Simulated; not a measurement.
# How long does CCSD(T) take for CH5AlFN?

CH5AlFN has 9 atoms, and is taken here with a charge of +1 and with spin multiplicity 2. A run at the CCSD(T)/def2-SVP level (85 basis functions) needed 65 s, on 1 thread of an Arm Neoverse V2. Every run below took under five minutes.

Neighbour distances include: Al–F 1.65 Å, Al–N 1.76 Å, C–N 1.45 Å, Al–H 1.57 Å. Single points, computed with an electronic-structure code. Settings: def2-SVP (85 functions); unrestricted. Hardware for each run: 1 thread of an Arm Neoverse V2.

| Method | Energy (hartree) | Correlation energy (hartree) | Wall time | Notes |
| --- | --- | --- | --- | --- |
| PBE | −437.30552 | – | 12 s |  |
| SVWN5 | −435.13427 | – | 8.1 s |  |
| r²SCAN | −437.54216 | – | 22 s |  |
| HF | −436.15903 | – | 3.3 s |  |
| HSE06 | −437.32658 | – | 14 s |  |
| PBE0 | −437.34180 | – | 14 s |  |
| ωB97M-V | −437.57049 | – | 2.1 min |  |
| B2PLYP | −437.36988 | – | 20 s | 8 frozen orbitals |
| MP2 | −436.67987 | −0.52084 | 3.6 s | 8 frozen orbitals |
| RPA@PBE | −436.98259 | −0.87609 | 23 s | 8 frozen orbitals |
| CCSD(T) | −436.73384 | −0.57481 | 65 s | 8 frozen orbitals |

No ratio to PBE is drawn for the higher levels, because of different settings or searches for a lower state. MP2 gives 91 % of the correlation energy of CCSD(T).

The CCSD(T) run was launched with `dft run in.yaml --threads 1 --pin off --max-ram 2610MiB --events-out events.jsonl --progress --plain --runs-dir runs`.

Times are wall-clock times, each measured once on a shared host, where other jobs can slow it. The times of the program are those of a development build of December 2026. Unless noted, its times include a search for a lower state from other starts. Results belong to these settings; their convergence is not shown here.
